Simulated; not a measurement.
# Be2S5: results and run times by method

The system is a crystal of composition Be2S5. A run at the r²SCAN level (7 atoms, 8×8×4 k mesh) finished in 15 s, on 1 thread of an AMD EPYC 9R45 (Zen 5). Every run below took under five minutes.

Cell: 7 atoms, space group C2, edges of 3.595, 3.595 and 9.470 Å, angles of 93.8°, 93.8° and 84.4°, 17.34 Å³ per atom. Single points with forces and stress, computed with an electronic-structure code. Settings: an 8×8×4 k mesh; no spin polarisation. Hardware for each run: 1 thread of an AMD EPYC 9R45 (Zen 5).

| Method | Basis | Gap (eV) | Pressure (GPa) | Largest force (eV/Å) | Wall time | Notes |
| --- | --- | --- | --- | --- | --- | --- |
| PBE | PAW, 420 eV | 0.99 | 0.0 | 0.010 | 90 s | also bands on a path, DOS, Bader charges and populations |
| r²SCAN | PAW, 500 eV | 1.23 | −1.0 | 0.271 | 15 s |  |

No cost ratio is given, since the runs differ in settings.

The r²SCAN run was launched with `dft run input.yaml --threads 1 --pin off --max-ram 2560MiB --backend cpu --events-out ev --progress --plain --runs-dir out`.

Times are wall-clock times, each measured once on a host shared with other jobs, which makes it rough. The program was a development build of December 2026, and later builds may differ in speed. Gaps are read on the k mesh, which can miss the band edges. Results belong to these settings; their convergence is not shown here.
